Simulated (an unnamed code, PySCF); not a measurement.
# How long does CCSD(T) take for C6H7O2?

C6H7O2 (SMILES COc1cccc[o+]1) has 15 atoms, and is taken here with a charge of +1 and with spin multiplicity 1. A run at the CCSD(T)/def2-SVP level (147 basis functions) took 43 s in the unnamed code, on 4 threads of an Arm Neoverse V1.

Neighbour distances: C–O 1.29 to 1.43 Å, C–C 1.36 to 1.41 Å, C–H 1.08 to 1.09 Å. NMR calculations, computed with PySCF 2.14.0 (with in-house routines). Settings: density fitting. Hardware for each run: 1 thread of an Arm Neoverse V1.

| Method | Basis | Mean C shielding (ppm) | Mean H shielding (ppm) | HOMO–LUMO gap (eV) | Notes |
| --- | --- | --- | --- | --- | --- |
| KT3 | MINI (47 functions) | 114.3 | 22.78 | 3.53 | also field gradients and a triplet excitation |
| PBE0 | 6-311+G(2d,p) (258 functions) | 54.9 | 25.10 | 5.38 |  |

Another geometry was used too. Neighbour distances: C–O 1.29 to 1.45 Å, C–C 1.36 to 1.42 Å, C–H 1.09 to 1.10 Å. Single points, run with the unnamed code. Each one ran with 4 threads of an Arm Neoverse V1.

| Method | Basis | Energy (hartree) | Correlation energy (hartree) | Wall time | Notes |
| --- | --- | --- | --- | --- | --- |
| MP2 | def2-TZVPP (346 functions) | −382.29454 | −1.38992 | 11 s | 8 frozen orbitals |
| CCSD(T) | def2-SVP (147 functions) | −381.69249 | −1.22558 | 43 s | 8 frozen orbitals |

No ratio is drawn from the two times, since the runs differ in settings.

Another geometry was used too. Neighbour distances: C–O 1.30 to 1.43 Å, C–C 1.36 to 1.41 Å, C–H 1.08 to 1.09 Å. Single point, computed with the unnamed code. Settings: def2-SVP (147 functions); no search from other starts. r²SCAN-D4 took 2.0 s on 4 threads of an Arm Neoverse V1. Result: energy −382.52354 hartree.

The CCSD(T)/def2-SVP run was launched with `dft run input.yaml --threads 4 --pin off --max-ram 7830MiB --events-out events.jsonl --progress --plain --runs-dir runs`.

Each time is the wall time of a single run on a host shared with other jobs, which makes it rough. The unnamed code was a development build of December 2026, and later builds may differ in speed. Unless noted, its times include a search for a lower state from other starts. Results belong to these settings; their convergence is not shown here.
